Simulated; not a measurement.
CHBCl2 at 6 levels of theory: results, times and hardware

CHBCl2 (SMILES B=C(Cl)Cl) has 5 atoms, and is taken here as neutral and with spin multiplicity 1. A run at the CCSD(T)/def2-TZVPP level (160 basis functions) needed 22 s, on 2 threads of an Arm Neoverse V2. Every run below took under a minute.

Neighbour distances: C–Cl 1.72 Å, B–C 1.39 Å, B–H 1.17 Å. Single points, run with an electronic-structure code. Settings: def2-TZVPP (160 functions). Each run used 2 threads of an Arm Neoverse V2.

Method     Energy (hartree)  Correlation energy (hartree)  HOMO–LUMO gap (eV)  Wall time  Notes
PBE-D4     −983.45838        –                             –                   1.4 s
r²SCAN-D4  −983.81518        –                             –                   3.4 s
B3LYP-D4   −983.95881        –                             –                   2.0 s
PBE0-D4    −983.53431        –                             3.96                2.0 s
ωB97M-V    −983.84669        –                             –                   6.5 s
CCSD(T)    −982.78164        −0.69504                      –                   22 s       12 frozen orbitals

With matching settings and hardware, r²SCAN-D4 took about 2.4 times as long as PBE-D4, ωB97M-V about 4.5 times and CCSD(T) about 15 times.

The CCSD(T) run was launched with:
    dft run in.yaml --threads 2 --pin off --events-out ev --progress --plain --max-ram 4352MiB

Times are wall-clock times, each measured once on a host shared with other jobs, which makes it rough. The times of the program are those of a development build of December 2026. Unless noted, its times include a search for a lower state from other starts. The results hold for the settings shown, and need not be converged.
